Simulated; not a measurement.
# C5H6O2Se: results and run times by method

C5H6O2Se (SMILES C[Se]C1=CCOC1=O) has 14 atoms, and is taken here as neutral and with spin multiplicity 1. A run at the CCSD(T)/def2-SVP level (160 basis functions) finished in 50 s, on 4 threads of an Intel Xeon Platinum 8259CL (Cascade Lake).

Neighbour distances: C–Se 1.89 to 1.97 Å, C–O 1.21 to 1.43 Å, C–C 1.36 to 1.50 Å, C–H 1.10 to 1.11 Å. Single points, computed with an electronic-structure code. Each one ran with 4 threads of an Intel Xeon Platinum 8259CL (Cascade Lake).

| Method | Basis | Energy (hartree) | Correlation energy (hartree) | Wall time | Notes |
| --- | --- | --- | --- | --- | --- |
| MP2 | def2-TZVPP (349 functions) | −2744.05653 | −1.53760 | 13 s | 16 frozen orbitals |
| CCSD(T) | def2-SVP (160 functions) | −2743.16908 | −1.34675 | 50 s | 16 frozen orbitals |

No ratio is drawn from the two times, since the runs differ in settings.

Another geometry was used too. Neighbour distances: C–Se 1.88 to 1.95 Å, C–O 1.20 to 1.41 Å, C–C 1.34 to 1.49 Å, C–H 1.07 to 1.10 Å. Single point, run with an electronic-structure code. Settings: def2-SVP (160 functions); no search from other starts. r²SCAN-D4 took 2.1 s on 4 threads of an Intel Xeon Platinum 8259CL (Cascade Lake). Result: energy −2745.39426 hartree.

The CCSD(T)/def2-SVP run was launched with `dft run input.yaml --threads 4 --pin off --max-ram 7830MiB --events-out events.jsonl --progress --plain --runs-dir runs`.

Each time is the wall time of a single run on a shared host, where other jobs can slow it. The program was a development build of December 2026, and later builds may differ in speed. Unless noted, its times include a search for a lower state from other starts. Results belong to these settings; their convergence is not shown here.
